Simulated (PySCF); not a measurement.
# The cost of calculations on C7H6O4Se

C7H6O4Se (SMILES COC(=O)c1coc(=O)c([SeH])c1) has 18 atoms, and is taken here as neutral and with spin multiplicity 1. A run at the B3LYP/def2-SVP level (216 basis functions) needed 23 s in PySCF, on 1 thread of an Arm Neoverse V1. Every run below took under five minutes.

Neighbour distances include: C–Se 1.88 Å, C–O 1.20 to 1.42 Å, C–C 1.36 to 1.49 Å, Se–H 1.44 Å. NMR calculation, run with PySCF 2.14.0 (with in-house routines). Settings: 6-31G* (198 functions); density fitting. ωB97X-D took 62 s on 1 thread of an Arm Neoverse V1. Result: mean C shielding 70.8 ppm, mean H shielding 26.98 ppm, HOMO–LUMO gap 7.86 eV.

The geometry is the same as above. Single point, computed with PySCF 2.14.0 (with in-house routines). Settings: def2-SVP (216 functions); density fitting. B3LYP took 23 s on 1 thread of an Arm Neoverse V1. Result: energy −2972.11547 hartree, HOMO–LUMO gap 3.99 eV, dipole 3.54 D.

Times are wall-clock times, each measured once on a host shared with other jobs, which makes it rough. Results belong to these settings; their convergence is not shown here.
